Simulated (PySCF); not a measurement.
# What PBE and PBE0 cost for C3H9NOSi2

C3H9NOSi2 (SMILES OC1C=C1N([SiH3])[SiH3]) has 16 atoms, and is taken here as neutral and with spin multiplicity 1. An NMR calculation at the PBE0/pcSseg-1 level (178 basis functions) needed 22 s in PySCF, on 1 thread of an Arm Neoverse V1. Every run below took under a minute.

Neighbour distances include: Si–N 1.75 to 1.76 Å, C–O 1.41 Å, C–N 1.35 Å, C–C 1.31 to 1.49 Å. NMR calculations, computed with PySCF 2.14.0 (with in-house routines). Settings: pcSseg-1 (178 functions); density fitting. Hardware for each run: 1 thread of an Arm Neoverse V1.
- PBE: 34 s; mean C shielding 84.7 ppm, mean H shielding 27.24 ppm, HOMO–LUMO gap 4.48 eV
- PBE0: 22 s; mean C shielding 89.5 ppm, mean H shielding 27.40 ppm, HOMO–LUMO gap 6.50 eV

At the same numerical settings on the same kind of machine, PBE0 took about 0.64 times as long as PBE. A ratio under one can come from fewer iterations or a quieter host.

Times are wall-clock times, each measured once on a host shared with other jobs, which makes it rough. The results hold for the settings shown, and need not be converged.
